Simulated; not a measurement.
The cost of calculations on C2H5Zn

C2H5Zn has 8 atoms, and is taken here as neutral and with spin multiplicity 2. A run at the CCSD(T)/def2-TZVPP level (196 basis functions) needed 11 s, on one NVIDIA H100 GPU and 4 threads of an AMD EPYC 7R13 (Zen 3).

Neighbour distances: Zn–C 1.91 to 1.94 Å, C–H 1.09 Å. The geometry need not be a minimum. Single points, computed with an electronic-structure code. Settings: unrestricted.

Method     Basis                       Energy (hartree)  Correlation energy (hartree)  Wall time  Hardware                                            Notes
LDA        def2-TZVPP (196 functions)  −1854.90667       –                             2.2 s      4 threads, AMD EPYC 7R13 (Zen 3)
PBE-D4     def2-TZVPP (196 functions)  −1858.19389       –                             4.1 s      4 threads, AMD EPYC 7R13 (Zen 3)
B97M-V     def2-TZVPP (196 functions)  −1858.21775       –                             10 s       4 threads, AMD EPYC 7R13 (Zen 3)
r²SCAN-D4  def2-TZVPP (196 functions)  −1858.51323       –                             5.5 s      4 threads, AMD EPYC 7R13 (Zen 3)
B3LYP-D4   def2-TZVPP (196 functions)  −1858.63925       –                             3.8 s      4 threads, AMD EPYC 7R13 (Zen 3)
PBE0-D4    def2-TZVPP (196 functions)  −1858.22621       –                             3.7 s      4 threads, AMD EPYC 7R13 (Zen 3)
ωB97M-V    def2-TZVPP (196 functions)  −1858.42217       –                             9.5 s      4 threads, AMD EPYC 7R13 (Zen 3)
B2PLYP     def2-TZVPP (196 functions)  −1858.21452       –                             7.0 s      4 threads, AMD EPYC 7R13 (Zen 3)                    11 frozen orbitals
MP2        def2-QZVPP (364 functions)  −1857.36195       −0.90181                      9.0 s      1 × NVIDIA H100 + 4 threads, AMD EPYC 7R13 (Zen 3)  11 frozen orbitals
RPA@PBE    def2-TZVPP (196 functions)  −1857.58823       −1.22881                      9.5 s      4 threads, AMD EPYC 7R13 (Zen 3)                    11 frozen orbitals
CCSD(T)    def2-TZVPP (196 functions)  −1857.26968       −0.85475                      11 s       1 × NVIDIA H100 + 4 threads, AMD EPYC 7R13 (Zen 3)  11 frozen orbitals

No ratio to PBE-D4/def2-TZVPP is drawn for the higher levels, because of different hardware or settings or searches for a lower state.

The CCSD(T)/def2-TZVPP run was launched with:
    dft run in.yaml --threads 4 --pin off --events-out ev --progress --plain --max-ram 66560MiB --backend cuda --devices 0, --max-vram 37GiB

Each time is the wall time of a single run on a host shared with other jobs, which makes it rough. Other jobs may have used the GPU too. The times of the program are those of a development build of December 2026. Unless noted, its times include a search for a lower state from other starts. Results belong to these settings; their convergence is not shown here.
